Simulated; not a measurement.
# The cost of calculations on Ga63P64H

The system is a supercell of composition Ga63P64H. A run at the HSE06 level (128 atoms, 1×1×1 shifted k mesh) finished in 5.1 min, on one NVIDIA H100 GPU and 4 threads of an AMD EPYC 7R13 (Zen 3), building on an earlier run. Every run below took under ten minutes.

Cell: 128 atoms, edges of 15.420 Å, angles of 60°, 20.25 Å³ per atom. Single points with forces, computed with an electronic-structure code. Settings: spin-polarised; total moment held. Each one ran with one NVIDIA H100 GPU and 4 threads of an AMD EPYC 7R13 (Zen 3).
- PBE (plane waves to 420 eV with PAW (an earlier set); 2×2×2 shifted mesh; started from an earlier run; also populations, field gradients and analysis of states): 82 s; no gap, largest force 0.097 eV/Å, net moment 2.00 μB
- r²SCAN (plane waves to 500 eV with PAW (an earlier set); 2×2×2 shifted mesh): 34 s; no gap, largest force 0.306 eV/Å, net moment 2.00 μB
- HSE06 (plane waves to 420 eV with PAW (an earlier set); 1×1×1 shifted mesh; started from an earlier run; also populations, field gradients and analysis of states): 5.1 min; largest force 0.333 eV/Å

No ratio to PBE is drawn for r²SCAN or HSE06, since the runs differ in settings. At one k point in this cell, the results of HSE06 may be off.

Times are wall-clock times, each measured once on a shared host, where other jobs can slow it. Other jobs may have used the GPU too. The times of the program are those of a development build of December 2026. With spin, its times can include a search for a lower state. The results hold for the settings shown, and need not be converged.
